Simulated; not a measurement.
# How long does HSE06 take for PoSe?

The system is a crystal of composition PoSe. A run at the HSE06 level (2 atoms, 6×6×6 k mesh) took 89 s, on 2 threads of an Arm Neoverse V1. Every run below took under five minutes.

Cell: 2 atoms, space group Pm-3m, edges of 3.737 Å, angles of 90°, 26.10 Å³ per atom. Single points with forces and stress, computed with an electronic-structure code. Settings: plane waves to 600 eV with PAW; no spin polarisation. Hardware for each run: 2 threads of an Arm Neoverse V1.

| Method | k mesh | Gap (eV) | Pressure (GPa) | Wall time | Notes |
| --- | --- | --- | --- | --- | --- |
| PBE | 6×6×6 | none | −0.1 | 1.4 s |  |
| r²SCAN | 10×10×10 | none | −0.5 | 8.8 s | also populations and fields on a grid |
| HSE06 | 6×6×6 | none | −2.9 | 89 s | also populations and fields on a grid |

No ratio to PBE is drawn for r²SCAN or HSE06, since the runs differ in settings.

The HSE06 run was launched with `dft run input.yaml --threads 2 --pin off --max-ram 3072MiB --backend cpu --events-out ev --progress --plain --runs-dir out`.

Each time is the wall time of a single run on a shared host, where other jobs can slow it. The times of the program are those of a development build of December 2026. The results hold for the settings shown, and need not be converged.
